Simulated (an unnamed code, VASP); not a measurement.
# The cost of calculations on NaMg15O16

The system is a supercell of composition NaMg15O16 with a charge of +1 per cell. A run at the HSE06 level (32 atoms, 1×1×1 shifted k mesh) needed 25 min in the unnamed code, on 8 threads of an Arm Neoverse V2, building on an earlier run.

Cell: 32 atoms, edges of 7.369 Å, angles of 109.5°, 9.63 Å³ per atom. Single points with forces, run with the unnamed code. Settings: a 1×1×1 shifted k mesh; spin-polarised; total moment held.

| Method | Basis | Gap (eV) | Largest force (eV/Å) | Net moment (μB) | Wall time | Hardware | Notes |
| --- | --- | --- | --- | --- | --- | --- | --- |
| LDA | PAW (an earlier set), 420 eV | 0.04 | 0.050 | 2.00 | 7.5 s | 1 × NVIDIA H100 + 2 threads, AMD EPYC 7R13 (Zen 3) |  |
| PBE | PAW (an earlier set), 550 eV | 0.06 | 0.024 | 2.00 | 4.6 s | 1 × NVIDIA H100 + 2 threads, AMD EPYC 7R13 (Zen 3) |  |
| r²SCAN | PAW (an earlier set), 500 eV | 0.12 | 0.035 | 2.00 | 13 s | 1 × NVIDIA H100 + 2 threads, AMD EPYC 7R13 (Zen 3) |  |
| HSE06 | PAW (an earlier set), 420 eV | 0.68 | 0.191 | 2.00 | 25 min | 8 threads, Arm Neoverse V2 | started from an earlier run; also populations, field gradients and analysis of states |
| HSE06 | PAW (an earlier set), 420 eV | 0.68 | 0.192 | 2.00 | 3.6 min | 1 × NVIDIA H100 + 2 threads, AMD EPYC 7R13 (Zen 3) | started from an earlier run; also populations, field gradients and analysis of states |

No ratio to PBE is drawn for r²SCAN, HSE06 (CPU) or HSE06 (GPU), since the runs differ in hardware or settings. The gap is 0.64 eV wider with HSE06 (CPU) than with LDA. At one k point in this cell, the results of HSE06 (CPU) and HSE06 (GPU) may be off.

Cell: 32 atoms, edges of 7.369 Å, angles of 109.5°, 9.63 Å³ per atom. Its atoms' positions may differ from those above. Single points with forces and stress, computed with VASP 6.6.1. Settings: a 1×1×1 shifted k mesh; no spin polarisation.

| Method | Basis | Gap (eV) | Largest force (eV/Å) | Hardware | Notes |
| --- | --- | --- | --- | --- | --- |
| PBE | PAW (Mg, Na_pv, O), 520 eV | none | 0.018 | 1 MPI rank, Intel Xeon Platinum 8481C (Sapphire Rapids) |  |
| r²SCAN | PAW (Mg, Na_pv, O), 580 eV | none | 0.054 | 1 MPI rank, AMD EPYC (Zen 5) | symmetry off |
| HSE06 | PAW (Mg, Na_pv, O), 520 eV | – | 0.163 | 1 MPI rank, AMD EPYC (Zen 5) | PRECFOCK = Fast; symmetry off |

The HSE06 (unnamed code, CPU) run was launched with `dft run input.yaml --threads 8 --pin off --max-ram 19783MiB --backend cpu --events-out ev --progress --plain --runs-dir out`.

Each time is the wall time of a single run on a shared host, where other jobs can slow it. Other jobs may have used the GPU too. The times of the unnamed code are those of a development build of December 2026. With spin, its times can include a search for a lower state. Gaps lie between the cell's highest filled and lowest empty level on the k mesh. The 1×1×1 mesh is coarse, and a denser one would cost more. Results belong to these settings; their convergence is not shown here.
